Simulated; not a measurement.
The cost of calculations on BGe2H4Cl

BGe2H4Cl (SMILES [BH2][GeH]([Cl])[GeH]) has 8 atoms, and is taken here as neutral and with spin multiplicity 1. A run at the r²SCAN-D4/def2-SVP level (116 basis functions) needed 2.1 s, on 2 threads of an Arm Neoverse V2.

Neighbour distances include: Ge–Ge 2.51 Å, Ge–Cl 2.17 Å, B–Ge 2.01 Å, Ge–H 1.55 to 1.62 Å. Single points, computed with an electronic-structure code. Hardware for each run: 2 threads of an Arm Neoverse V2.

Method     Basis                     Energy (hartree)  Wall time  Notes
r²SCAN-D4  def2-SVP (116 functions)  −4640.68435       2.1 s      no search from other starts
HF         STO-3G (54 functions)     −4584.78654       0.30 s

No ratio is drawn from the two times, since the runs differ in settings.

The r²SCAN-D4/def2-SVP run was launched with:
    dft run input.yaml --threads 2 --pin off --max-ram 4350MiB --events-out events.jsonl --progress --plain --runs-dir runs

Each time is the wall time of a single run on a host shared with other jobs, which makes it rough. The times of the program are those of a development build of December 2026. Unless noted, its times include a search for a lower state from other starts. The results hold for the settings shown, and need not be converged.
